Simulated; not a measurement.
Ga4SnS7 at 4 levels of theory: results, times and hardware

The system is a periodic cell of composition Ga4SnS7. A run at the PBE0 level (24 atoms, 2×4×2 k mesh) took 6.2 min, on 6 threads of an Intel Xeon Platinum 8488C (Sapphire Rapids). Every run below took under ten minutes.

Starting cell: 24 atoms, space group Pc, edges of 7.269, 6.361 and 12.408 Å, angles of 90°, 106.6° and 90°, 22.91 Å³ per atom. Relaxations of cell and atoms, computed with an electronic-structure code. Settings: a 4×4×2 k mesh; no spin polarisation. Hardware for each run: 6 threads of an Intel Xeon Platinum 8488C (Sapphire Rapids).

Method  Basis                         Relaxed volume (Å³/atom)  Gap (eV)  Wall time
LDA     PAW (an earlier set), 420 eV  21.81                     2.27      2.0 min
PBE     PAW (an earlier set), 420 eV  24.40                     2.17      2.2 min
r²SCAN  PAW (an earlier set), 500 eV  23.48                     2.70      3.9 min

No ratio to PBE is drawn for r²SCAN, since the runs differ in settings.

Another cell: 24 atoms, space group Pc, edges of 7.311, 6.419 and 12.515 Å, angles of 90°, 106.4° and 90°, 23.48 Å³ per atom. Single point with forces, stress, DOS, Bader charges, populations and fields on a grid, run with an electronic-structure code. Settings: plane waves to 420 eV with PAW (an earlier set); a 2×4×2 k mesh; no spin polarisation. PBE0 took 6.2 min on 6 threads of an Intel Xeon Platinum 8488C (Sapphire Rapids). Result: gap 3.94 eV, pressure 0.2 GPa, largest force 0.100 eV/Å.

The PBE0 run was launched with:
    dft run input.yaml --threads 6 --pin off --max-ram 14336MiB --backend cpu --events-out ev --progress --plain --runs-dir out

Each time is the wall time of a single run on a shared host, where other jobs can slow it. The program was a development build of December 2026, and later builds may differ in speed. Gaps are read on the k mesh, which can miss the band edges. The results hold for the settings shown, and need not be converged.
